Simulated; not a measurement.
# Timings for Al2SnAsH2: HF and r²SCAN

Al2SnAsH2 (SMILES [AlH][Sn]1=[As][AlH]1) has 6 atoms, and is taken here as neutral and with spin multiplicity 2. A run at the r²SCAN-D4/def2-SVP level (104 basis functions) took 6.6 s, on 2 threads of an Intel Xeon Platinum 8259CL (Cascade Lake).

Neighbour distances: Sn–As 2.59 Å, Al–Sn 2.65 to 2.77 Å, Al–As 2.39 Å, Al–H 1.61 to 1.62 Å. Single points, computed with an electronic-structure code. Settings: unrestricted. Each one ran with 2 threads of an Intel Xeon Platinum 8259CL (Cascade Lake).
- r²SCAN-D4 (def2-SVP, 104 functions; no search from other starts; core potential): 6.6 s; energy −2935.80860 hartree
- HF (STO-3G, 65 functions): 13 s; energy −8651.64704 hartree

No cost ratio is given, since the runs differ in settings. ⟨S²⟩ of the unrestricted determinant reaches 1.63, against 0.75 for a pure spin state.

The r²SCAN-D4/def2-SVP run was launched with `dft run input.yaml --threads 2 --pin off --max-ram 4350MiB --events-out events.jsonl --progress --plain --runs-dir runs`.

Each time is the wall time of a single run on a shared host, where other jobs can slow it. The program was a development build of December 2026, and later builds may differ in speed. Unless noted, its times include a search for a lower state from other starts. Results belong to these settings; their convergence is not shown here.
